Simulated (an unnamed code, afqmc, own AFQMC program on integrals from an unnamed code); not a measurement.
# How long does full CI take for BeGaH?

BeGaH has 3 atoms, and is taken here as neutral and with spin multiplicity 1. A run at the full CI/cc-pVDZ level (46 basis functions) finished in 27 s in the unnamed code, on 1 thread of an Arm Neoverse V1.

Neighbour distances: Be–Ga 2.52 Å, Be–H 1.36 Å. The geometry need not be a minimum. Single points, run with the unnamed code. Settings: cc-pVDZ (46 functions).

| Method | Energy (hartree) | Correlation energy (hartree) | Wall time | Hardware | Notes |
| --- | --- | --- | --- | --- | --- |
| PBE | −1939.76755 | – | 5.0 s | 1 thread, Arm Neoverse V1 | unrestricted |
| revPBE | −1939.95715 | – | 5.5 s | 1 thread, Arm Neoverse V1 | unrestricted |
| B97M-V | −1939.74388 | – | 18 s | 1 thread, Arm Neoverse V1 | unrestricted |
| r²SCAN | −1940.06387 | – | 11 s | 1 thread, Arm Neoverse V1 | unrestricted |
| HF | −1938.38562 | – | 1.8 s | 1 thread, Arm Neoverse V1 | unrestricted |
| B3LYP | −1940.16187 | – | 2.4 s | 1 thread, Arm Neoverse V1 | unrestricted |
| PBE0 | −1939.81405 | – | 5.5 s | 1 thread, Arm Neoverse V1 | unrestricted |
| ωB97M-V | −1939.98319 | – | 10 s | 1 thread, Arm Neoverse V1 | unrestricted |
| PBE-QIDH | −1939.40374 | – | 6.0 s | 1 thread, Arm Neoverse V1 | 15 frozen orbitals; unrestricted |
| MP2 | −1938.47328 | −0.08772 | 1.5 s | 1 thread, Arm Neoverse V1 | 9 frozen orbitals; unrestricted; density fitting; also forces |
| RPA@PBE | −1938.55294 | −0.19108 | 10 s | 1 thread, Arm Neoverse V1 | 15 frozen orbitals; unrestricted |
| SC-NEVPT2(2,2) | −1938.46136 | – | 1.3 s | 1 thread, Arm Neoverse V1 | frozen core |
| CCSD | −1938.51602 | −0.13040 | 15 s | 1 thread, Arm Neoverse V1 | no frozen orbitals; unrestricted |
| CCSD(T) | −1938.51290 | −0.12733 | 3.2 s | 1 thread, AMD EPYC 9B45 (Zen 5) | 9 frozen orbitals; unrestricted; density fitting |
| CCSDT(Q) | −1938.49376 | −0.11227 | 2.1 s | 1 thread, Arm Neoverse V1 | 15 frozen orbitals |
| CCSDTQ | −1938.49380 | −0.11232 | 17 s | 1 thread, Arm Neoverse V1 | 15 frozen orbitals |
| full CI | −1938.49381 | – | 27 s | 1 thread, Arm Neoverse V1 | 15 frozen orbitals |

With matching settings and hardware, CCSDT(Q) took about 1.7 times as long as SC-NEVPT2(2,2), and full CI about 21 times. No ratio to SC-NEVPT2(2,2) is drawn for CCSD, CCSD(T) or CCSDTQ, because of different hardware or settings or possibly different loads on the hosts. ⟨S²⟩ of the unrestricted determinant reaches 0.54, against 0.00 for a pure spin state. MP2 gives 69 % of the correlation energy of CCSD(T). The T1 diagnostic reaches 0.078, so coupled cluster is less dependable here than usual.

The geometry is the same as above. Single point, run with afqmc (an in-house AFQMC program). Settings: cc-pVDZ (46 functions); 6 correlated electrons; integrals made beforehand. AFQMC/HF (phaseless, with the HF trial state; statistical error 0.94 millihartree) result: energy −1938.49478 hartree.

The full CI run was launched with `dft run in.yaml --threads 1 --pin off --events-out ev --progress --plain --max-ram 2393MiB`.

Times are wall-clock times, each measured once on a shared host, where other jobs can slow it. The unnamed code was a development build of December 2026, and later builds may differ in speed. Unless noted, its times include a search for a lower state from other starts. The results hold for the settings shown, and need not be converged.
